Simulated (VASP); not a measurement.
# How long does r²SCAN take for BaSbO2Cl?

The system is a crystal of composition BaSbO2Cl. A run at the r²SCAN level (10 atoms, 4×4×3 k mesh) finished in 12 min in VASP, with 1 MPI rank on an AMD EPYC 7R13 (Zen 3).

Cell: 10 atoms, space group Cmcm, edges of 5.928, 7.128 and 5.589 Å, angles of 90°, 90° and 65.4°, 21.48 Å³ per atom. Single points with forces and stress, computed with VASP 6.6.1. Settings: a 4×4×3 k mesh; no spin polarisation. Hardware for each run: 1 MPI rank on an AMD EPYC 7R13 (Zen 3).
- RPBE (plane waves to 600 eV with PAW (Ba_sv, Cl, O, Sb); also fields on a grid): 3.7 min; gap 3.06 eV, pressure 3.2 GPa, largest force 0.211 eV/Å
- r²SCAN (plane waves to 660 eV with PAW (Ba_sv, Cl, O, Sb)): 12 min; gap 3.34 eV, pressure −1.5 GPa, largest force 0.484 eV/Å

No ratio is drawn from the two times, since the runs differ in settings. The time of r²SCAN includes a first step with PBE, which took 3.6 min. A busy host probably lengthened the runs of RPBE and r²SCAN.

Each step of the r²SCAN run was launched with `mpirun -np 1 vasp_std > vasp.out`.

Each time is the wall time of a single run on a host shared with other jobs, which makes it rough. Gaps are read on the k mesh, which can miss the band edges. Results belong to these settings; their convergence is not shown here.
